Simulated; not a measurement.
# How long does PBE0 take for Zr24N31?

The system is a supercell of composition Zr24N31 with a charge of −1 per cell. A run at the PBE0 level (55 atoms, 1×1×1 shifted k mesh) needed 25 s, on one NVIDIA H100 GPU and 2 threads of an AMD EPYC 7R13 (Zen 3), building on an earlier run.

Cell: 55 atoms, edges of 9.660, 6.533 and 10.770 Å, angles of 90°, 12.36 Å³ per atom. Single points with forces, computed with an electronic-structure code. Settings: plane waves to 420 eV with PAW (an earlier set); a 1×1×1 shifted k mesh; no spin polarisation. Each one ran with one NVIDIA H100 GPU and 2 threads of an AMD EPYC 7R13 (Zen 3).
- PBEsol: 8.2 s; gap 0.10 eV, largest force 1.967 eV/Å
- PBE0 (started from an earlier run): 25 s; gap 1.14 eV, largest force 2.172 eV/Å

No cost ratio is given, since the runs differ in settings. From PBEsol to PBE0 the gap goes from 0.10 to 1.14 eV. At one k point in this cell, the results of PBE0 may be off. The forces show that the atoms are well away from equilibrium.

Times are wall-clock times, each measured once on a host shared with other jobs, which makes it rough. Other jobs may have used the GPU too. The times of the program are those of a development build of December 2026. Gaps lie between the cell's highest filled and lowest empty level on the k mesh. The 1×1×1 mesh is coarse, and a denser one would cost more. The results hold for the settings shown, and need not be converged.
